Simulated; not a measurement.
# Timings for H2TeBr: PBE, CCSD(T) and more

H2TeBr (SMILES [Br-].[TeH2]) has 4 atoms, and is taken here with a charge of −1 and with spin multiplicity 1. A run at the CCSD(T)/def2-TZVPPD level (150 basis functions) needed 8.0 s, on 2 threads of an Intel Xeon 6975P-C (Granite Rapids).

Neighbour distances: Te–H 1.65 to 1.71 Å. No bond of normal length joins Br and H2Te, which come within 6.35 Å. Single points, run with an electronic-structure code. Settings: def2-TZVPPD (150 functions); core potential. Each one ran with 2 threads of an Intel Xeon 6975P-C (Granite Rapids).
- PBE-D4: 0.90 s; energy −2843.05218 hartree
- r²SCAN-D4: 1.4 s; energy −2843.53751 hartree
- B3LYP-D4: 1.3 s; energy −2843.58148 hartree
- PBE0-D4: 1.1 s; energy −2843.16073 hartree, HOMO–LUMO gap 2.42 eV
- ωB97M-V: 3.5 s; energy −2843.26848 hartree
- CCSD(T) (13 frozen orbitals): 8.0 s; energy −2841.41964 hartree, correlation energy −0.77877 hartree

On like hardware and at like settings, ωB97M-V took about 2.5 times as long as r²SCAN-D4, and CCSD(T) about 5.7 times.

The CCSD(T) run was launched with `dft run in.yaml --threads 2 --pin off --events-out ev --progress --plain --max-ram 5222MiB`.

Each time is the wall time of a single run on a host shared with other jobs, which makes it rough. The times of the program are those of a development build of December 2026. Unless noted, its times include a search for a lower state from other starts. The results hold for the settings shown, and need not be converged.
